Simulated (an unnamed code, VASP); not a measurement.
# KCl3: results and run times by method

The system is a crystal of composition KCl3. A run at the HSE06 level (4 atoms, 5×5×6 k mesh) finished in 12 min in the unnamed code, on 4 threads of an Intel Xeon at 2.5 GHz (Skylake/Cascade Lake).

Cell: 4 atoms, space group I4/mmm, edges of 7.656 Å, angles of 149°, 149° and 44.4°, 29.71 Å³ per atom. Single points with forces, computed with the unnamed code. Settings: no spin polarisation.
- PBE (plane waves to 420 eV with PAW; 6×6×6 mesh; also stress): 3.8 s on 1 thread of an Intel Xeon Platinum 8488C (Sapphire Rapids); no gap, pressure −0.1 GPa
- HSE06 (plane waves to 600 eV with PAW; 5×5×6 mesh): 12 min on 4 threads of an Intel Xeon at 2.5 GHz (Skylake/Cascade Lake); no gap

No ratio is drawn from the two times, since the runs differ in hardware and settings.

The cell is the same as above. Single points with forces and stress, computed with VASP 6.6.1. Settings: no spin polarisation.
- PBEsol (plane waves to 500 eV with PAW (Cl, K_sv); 8×8×8 mesh; also fields on a grid): no gap, pressure −1.5 GPa, largest force 0.000 eV/Å
- r²SCAN (plane waves to 520 eV with PAW (Cl, K_sv); 1×3×1 shifted mesh; symmetry off): no gap, pressure −2.9 GPa, largest force 0.075 eV/Å

r²SCAN includes a first step with PBE.

The HSE06 run was launched with `dft run input.yaml --threads 4 --pin off --max-ram 12288MiB --backend cpu --events-out ev --progress --plain --runs-dir out`.

Times are wall-clock times, each measured once on a shared host, where other jobs can slow it. The unnamed code was a development build of December 2026, and later builds may differ in speed. The 1×3×1 mesh is coarse, and a denser one would cost more. The results hold for the settings shown, and need not be converged.
